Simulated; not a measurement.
# The cost of calculations on As4P

As4P has 5 atoms, and is taken here as neutral and with spin multiplicity 4, which need not be its ground state. A run at the MP2/def2-TZVP level (229 basis functions) needed 17 s, on 4 threads of an Arm Neoverse V2, building on an earlier run. Every run below took under a minute.

Neighbour distances: As–As 2.39 to 2.52 Å, As–P 2.34 to 2.42 Å. Single points, computed with an electronic-structure code. Settings: unrestricted; no search from other starts. Each run used 4 threads of an Arm Neoverse V2.

| Method | Basis | Energy (hartree) | Correlation energy (hartree) | Wall time | Notes |
| --- | --- | --- | --- | --- | --- |
| BLYP-D4 | def2-TZVP (229 functions) | −9285.13528 | – | 6.0 s | started from an earlier run |
| PBE-D4 | def2-TZVP (229 functions) | −9283.43981 | – | 6.0 s | started from an earlier run |
| r²SCAN-D4 | def2-TZVP (229 functions) | −9284.85290 | – | 15 s | started from an earlier run |
| HF | STO-3G (81 functions) | −9174.11730 | – | 1.6 s |  |
| HSE06-D4 | def2-TZVP (229 functions) | −9283.71051 | – | 14 s | started from an earlier run |
| PBE0-D4 | def2-TZVP (229 functions) | −9283.70836 | – | 14 s | started from an earlier run |
| MP2 | def2-TZVP (229 functions) | −9278.72188 | −1.12575 | 17 s | 41 frozen orbitals; started from an earlier run |

No ratio to PBE-D4/def2-TZVP is drawn for the higher levels, because of a start from an earlier run.

The MP2/def2-TZVP run was launched with `dft run in.yaml --threads 4 --pin off --events-out ev --progress --plain --max-ram 8704MiB`.

Times are wall-clock times, each measured once on a host shared with other jobs, which makes it rough. The times of the program are those of a development build of December 2026. The results hold for the settings shown, and need not be converged.
